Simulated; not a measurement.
# C2H4B at 6 levels of theory: results, times and hardware

C2H4B (SMILES [B]1CC1) has 7 atoms, and is taken here as neutral and with spin multiplicity 2. A run at the CCSD(T)/def2-TZVPP level (149 basis functions) needed 15 s, on 2 threads of an Arm Neoverse V2. Every run below took under a minute.

Neighbour distances: C–C 1.57 Å, B–C 1.52 Å, C–H 1.09 Å. Single points, run with an electronic-structure code. Settings: def2-TZVPP (149 functions); unrestricted. Each run used 2 threads of an Arm Neoverse V2.

| Method | Energy (hartree) | Correlation energy (hartree) | Wall time | Notes |
| --- | --- | --- | --- | --- |
| PBE-D4 | −103.21723 | – | 1.6 s |  |
| r²SCAN-D4 | −103.30275 | – | 4.1 s |  |
| B3LYP-D4 | −103.38036 | – | 2.0 s |  |
| PBE0-D4 | −103.23574 | – | 1.9 s |  |
| ωB97M-V | −103.30709 | – | 6.0 s |  |
| CCSD(T) | −103.11421 | −0.45369 | 15 s | 3 frozen orbitals |

No ratio to PBE-D4 is drawn for the higher levels, because of different settings or searches for a lower state.

The CCSD(T) run was launched with `dft run in.yaml --threads 2 --pin off --events-out ev --progress --plain --max-ram 4352MiB`.

Each time is the wall time of a single run on a host shared with other jobs, which makes it rough. The program was a development build of December 2026, and later builds may differ in speed. Unless noted, its times include a search for a lower state from other starts. Results belong to these settings; their convergence is not shown here.
